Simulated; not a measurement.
How long does CCSD(T) take for Si2NH6O2Cl?

Si2NH6O2Cl (SMILES O[SiH2]N[SiH](O)Cl) has 12 atoms, and is taken here as neutral and with spin multiplicity 1. A run at the CCSD(T)/def2-TZVPP level (303 basis functions) finished in 4.4 s, on one NVIDIA H100 GPU and 2 threads of an AMD EPYC 7R13 (Zen 3). Every run below took under ten seconds.

Neighbour distances include: Si–Cl 2.06 Å, Si–O 1.64 Å, Si–N 1.71 to 1.73 Å, Si–H 1.47 to 1.49 Å. Single points, run with an electronic-structure code. Each one ran with one NVIDIA H100 GPU and 2 threads of an AMD EPYC 7R13 (Zen 3).

Method     Basis                       Energy (hartree)  Correlation energy (hartree)  HOMO–LUMO gap (eV)  Dipole (D)  Wall time  Notes
PBE-D4     def2-TZVPP (303 functions)  −1247.63124       –                             5.90                1.95        3.1 s      also forces
r²SCAN-D4  def2-TZVPP (303 functions)  −1248.16443       –                             6.71                1.99        3.9 s      also forces
B3LYP-D4   def2-TZVPP (303 functions)  −1248.42183       –                             7.68                2.01        2.6 s      also forces
PBE0-D4    def2-TZVPP (303 functions)  −1247.73226       –                             8.19                –           2.0 s
ωB97X-V    def2-TZVPP (303 functions)  −1248.11829       –                             12.60               –           6.0 s
B2PLYP     def2-TZVPP (303 functions)  −1247.83934       –                             –                   –           3.8 s      18 frozen orbitals
MP2        def2-QZVPP (561 functions)  −1246.65501       −1.21395                      –                   –           4.0 s      18 frozen orbitals
CCSD(T)    def2-TZVPP (303 functions)  −1246.60928       −1.21011                      –                   –           4.4 s      18 frozen orbitals

No ratio to PBE-D4/def2-TZVPP is drawn for the higher levels, because of different settings or a GPU on a shared host.

The CCSD(T)/def2-TZVPP run was launched with:
    dft run in.yaml --threads 2 --pin off --events-out ev --progress --plain --max-ram 22528MiB --backend cuda --devices 0, --max-vram 18GiB

Each time is the wall time of a single run on a shared host, where other jobs can slow it. Other jobs may have used the GPU too. The times of the program are those of a development build of December 2026. Unless noted, its times include a search for a lower state from other starts. Results belong to these settings; their convergence is not shown here.
